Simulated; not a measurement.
# GeSiH3Cl2F at 2 levels of theory: results, times and hardware

GeSiH3Cl2F (SMILES F[SiH2][GeH]([Cl])[Cl]) has 8 atoms, and is taken here as neutral and with spin multiplicity 1. A run at the r²SCAN-D4/def2-SVP level (115 basis functions) took 3.3 s, on 2 threads of an Intel Xeon Platinum 8259CL (Cascade Lake). Every run below took under ten seconds.

Neighbour distances include: Ge–Cl 2.13 Å, Ge–Si 2.38 Å, Si–F 1.60 Å, Ge–H 1.55 Å. Single points, computed with an electronic-structure code. Each one ran with 2 threads of an Intel Xeon Platinum 8259CL (Cascade Lake).
- r²SCAN-D4 (def2-SVP, 115 functions; no search from other starts): 3.3 s; energy −3387.82821 hartree, HOMO–LUMO gap 5.31 eV
- HF (STO-3G, 53 functions): 0.57 s; energy −3346.45885 hartree

No ratio is drawn from the two times, since the runs differ in settings.

The r²SCAN-D4/def2-SVP run was launched with `dft run input.yaml --threads 2 --pin off --max-ram 4350MiB --events-out events.jsonl --progress --plain --runs-dir runs`.

Each time is the wall time of a single run on a host shared with other jobs, which makes it rough. The program was a development build of December 2026, and later builds may differ in speed. Unless noted, its times include a search for a lower state from other starts. The results hold for the settings shown, and need not be converged.
